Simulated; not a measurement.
# CH2FInOSe at 11 levels of theory: results, times and hardware

CH2FInOSe has 7 atoms, and is taken here as neutral and with spin multiplicity 1. A run at the CCSD(T)/def2-TZVPP level (219 basis functions) took 3.0 min, on 4 threads of an Arm Neoverse V2. Every run below took under five minutes.

Neighbour distances include: In–Se 2.63 Å, In–F 1.95 Å, In–O 2.28 Å, C–Se 1.85 Å. Single points, run with an electronic-structure code. Settings: core potential. Each one ran with 4 threads of an Arm Neoverse V2.

| Method | Basis | Energy (hartree) | Correlation energy (hartree) | HOMO–LUMO gap (eV) | Dipole (D) | Wall time | Notes |
| --- | --- | --- | --- | --- | --- | --- | --- |
| LDA | def2-TZVPP (219 functions) | −2800.96675 | – | 3.69 | – | 1.1 s |  |
| revPBE-D4 | def2-TZVPP (219 functions) | −2806.02364 | – | 3.78 | – | 1.7 s |  |
| B97M-V | def2-TZVPP (219 functions) | −2805.72924 | – | 4.24 | – | 9.0 s |  |
| r²SCAN-D4 | def2-TZVPP (219 functions) | −2806.18816 | – | 4.17 | 3.00 | 4.4 s | also forces |
| HSE06-D4 | def2-TZVPP (219 functions) | −2805.71184 | – | 5.00 | – | 3.1 s |  |
| LC-ωPBE | def2-TZVPP (219 functions) | −2805.78869 | – | 10.56 | – | 2.4 s |  |
| PBE0-D4 | def2-TZVPP (219 functions) | −2805.71957 | – | 5.78 | – | 2.8 s |  |
| PBE-QIDH | def2-TZVPP (219 functions) | −2805.16241 | – | – | – | 5.5 s | 16 frozen orbitals |
| MP2 | def2-QZVPP (402 functions) | −2804.33733 | −1.73927 | – | – | 16 s | 16 frozen orbitals |
| RPA@PBE | def2-TZVPP (219 functions) | −2804.22562 | −1.77831 | – | – | 7.0 s | 16 frozen orbitals |
| CCSD(T) | def2-TZVPP (219 functions) | −2803.77806 | −1.23904 | – | – | 3.0 min | 16 frozen orbitals |

On like hardware and at like settings, PBE-QIDH/def2-TZVPP took about 5.0 times as long as LDA/def2-TZVPP, RPA@PBE/def2-TZVPP about 6.4 times and CCSD(T)/def2-TZVPP about 160 times. No ratio to LDA/def2-TZVPP is drawn for r²SCAN-D4/def2-TZVPP or MP2/def2-QZVPP, since the runs differ in settings.

The CCSD(T)/def2-TZVPP run was launched with `dft run in.yaml --threads 4 --pin off --events-out ev --progress --plain --max-ram 10444MiB`.

Each time is the wall time of a single run on a host shared with other jobs, which makes it rough. The times of the program are those of a development build of December 2026. Unless noted, its times include a search for a lower state from other starts. Results belong to these settings; their convergence is not shown here.
